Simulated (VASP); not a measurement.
# Tl4Te at 2 levels of theory: results, times and hardware

The system is a crystal of composition Tl4Te. A run at the r²SCAN level (5 atoms, 6×6×8 k mesh) took 26 min in VASP, with 1 MPI rank on an AMD EPYC (Zen 5).

Cell: 5 atoms, space group Cmmm, edges of 6.647, 6.647 and 4.402 Å, angles of 90°, 90° and 104°, 37.74 Å³ per atom. Single points with forces and stress, computed with VASP 6.6.1. Settings: a 6×6×8 k mesh; no spin polarisation.

| Method | Basis | Gap (eV) | Pressure (GPa) | Largest force (eV/Å) | Wall time | Hardware | Notes |
| --- | --- | --- | --- | --- | --- | --- | --- |
| PBE | PAW (Te, Tl_d), 500 eV | none | 0.0 | 0.002 | 2.7 min | 1 MPI rank, Intel Xeon | also fields on a grid |
| r²SCAN | PAW (Te, Tl_d), 550 eV | none | −0.8 | 0.014 | 26 min | 1 MPI rank, AMD EPYC (Zen 5) |  |

No ratio is drawn from the two times, since the runs differ in hardware and settings. The time of r²SCAN includes a first step with PBE, which took 5.7 min.

Each step of the r²SCAN run was launched with `mpirun -np 1 vasp_std > vasp.out`.

Times are wall-clock times, each measured once on a shared host, where other jobs can slow it. Results belong to these settings; their convergence is not shown here.
